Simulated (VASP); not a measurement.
SmO at 2 levels of theory: results, times and hardware

The system is a crystal of composition SmO. A run at the r²SCAN+U level (2 atoms, 6×6×6 k mesh) needed 6.9 min in VASP, with 1 MPI rank on an Intel Xeon Platinum 8481C (Sapphire Rapids). Every run below took under ten minutes.

Cell: 2 atoms, space group F-43m, edges of 3.971 Å, angles of 60°, 22.14 Å³ per atom. Single points with populations, computed with VASP 6.6.1. Settings: spin-polarised.

Method    Basis                k mesh  Gap (eV)  Pressure (GPa)  Net moment (μB)  Wall time  Hardware                                                 Notes
PBE       PAW (O, Sm), 600 eV  8×8×8   none      −5.5            5.97             56 s       1 MPI rank, Intel Xeon Platinum 8488C (Sapphire Rapids)  also fields on a grid
r²SCAN+U  PAW (O, Sm), 800 eV  6×6×6   none      −4.6            5.99             6.9 min    1 MPI rank, Intel Xeon Platinum 8481C (Sapphire Rapids)  U = 1 eV on Sm

No cost ratio is given, since the runs differ in hardware and settings. The time of r²SCAN+U includes a first step with PBE, which took 99 s.

Each step of the r²SCAN+U run was launched with:
    mpirun -np 1 vasp_std > vasp.out

Times are wall-clock times, each measured once on a host shared with other jobs, which makes it rough. Some runs may not have reached the lowest state. Results belong to these settings; their convergence is not shown here.
